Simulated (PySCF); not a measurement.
# What BLYP and B3LYP cost for C4H6Ce

C4H6Ce has 11 atoms, and is taken here with a charge of −1 and with spin multiplicity 1. A run at the B3LYP level (119 basis functions) needed 6.2 s in PySCF, on 2 threads of an Intel Xeon 6975P-C (Granite Rapids), building on an earlier run.

Neighbour distances: Ce–C 2.55 to 2.80 Å, C–C 1.42 to 1.51 Å, Ce–H 2.23 to 2.30 Å, C–H 1.10 Å. Single points with forces, computed with PySCF 2.14.0. Settings: Ce lcecp-1-SVP with ECP47, C def2-SVP, H def2-SVP (119 functions); density fitting; one f electron in the core, outside the multiplicity; started from an earlier run. Each run used 2 threads of an Intel Xeon 6975P-C (Granite Rapids).
- BLYP: 7.6 s; energy −187.94348 hartree, HOMO–LUMO gap 1.76 eV
- B3LYP: 6.2 s; energy −188.07944 hartree, HOMO–LUMO gap 3.02 eV
- PBE0: 7.0 s; energy −187.87287 hartree, HOMO–LUMO gap 3.49 eV
- ωB97X: 8.9 s; energy −188.01893 hartree, HOMO–LUMO gap 7.12 eV

No ratio to BLYP is drawn for B3LYP, PBE0 or ωB97X, because of a start from an earlier run. The highest filled level lies above zero in at least one run, where the extra charge is then held only by the finite basis.

The B3LYP run was launched with `OMP_NUM_THREADS=2 python run.py`.

Each time is the wall time of a single run on a host shared with other jobs, which makes it rough. The results hold for the settings shown, and need not be converged.
